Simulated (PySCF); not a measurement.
WSiH4OF6: results and run times by method

WSiH4OF6 has 13 atoms, and is taken here as neutral and with spin multiplicity 1. A run at the PBE-QIDH/def2-TZVPP level (371 basis functions) finished in 50 s in PySCF, on 4 threads of an AMD EPYC 7R43 (Zen 3). Every run below took under five minutes.

Neighbour distances include: W–F 1.84 to 2.19 Å, W–O 2.01 Å, Si–O 1.71 Å, W–H 2.28 Å. The geometry comes from a search for a transition state. Single points, run with PySCF 2.14.0. Settings: def2-TZVPP (371 functions); density fitting; core potential. Hardware for each run: 4 threads of an AMD EPYC 7R43 (Zen 3).

Method     Energy (hartree)  HOMO–LUMO gap (eV)  Dipole (D)  Wall time  Notes
PBE-D4     −1033.18485       3.71                3.38        48 s
SVWN5      −1028.36918       3.57                3.55        39 s
r²SCAN-D4  −1033.67097       4.03                3.47        83 s
B3LYP-D4   −1033.97086       5.34                3.60        45 s
PBE0-D4    −1033.12298       5.79                3.59        46 s
ωB97M-V    −1033.61966       10.25               3.49        3.3 min
PBE-QIDH   −1032.84703       –                   –           50 s       12 frozen orbitals

At the same numerical settings on the same kind of machine, r²SCAN-D4 took about 1.7 times as long as PBE-D4, ωB97M-V about 4.1 times and PBE-QIDH about 1.1 times.

The PBE-QIDH run was launched with:
    python input.py

Times are wall-clock times, each measured once on a shared host, where other jobs can slow it. The results hold for the settings shown, and need not be converged.
